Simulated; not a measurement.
The cost of calculations on CO2Te

CO2Te (SMILES o1[c-]2o[te+]12) has 4 atoms, and is taken here as neutral and with spin multiplicity 1. A run at the r²SCAN-D4/def2-SVP level (68 basis functions) finished in 2.5 s, on 1 thread of an Intel Xeon at 2.5 GHz (Skylake/Cascade Lake). Every run below took under ten seconds.

Neighbour distances: Te–O 2.10 Å, C–Te 2.58 Å, C–O 1.29 Å. Single points, computed with an electronic-structure code. Hardware for each run: 1 thread of an Intel Xeon at 2.5 GHz (Skylake/Cascade Lake).

Method     Basis                    Energy (hartree)  Wall time  Notes
r²SCAN-D4  def2-SVP (68 functions)  −456.32072        2.5 s      no search from other starts; core potential
HF         STO-3G (42 functions)    −6732.10615       1.2 s

No cost ratio is given, since the runs differ in settings.

The r²SCAN-D4/def2-SVP run was launched with:
    dft run input.yaml --threads 1 --pin off --max-ram 2610MiB --events-out events.jsonl --progress --plain --runs-dir runs

Each time is the wall time of a single run on a shared host, where other jobs can slow it. The program was a development build of December 2026, and later builds may differ in speed. Unless noted, its times include a search for a lower state from other starts. The results hold for the settings shown, and need not be converged.
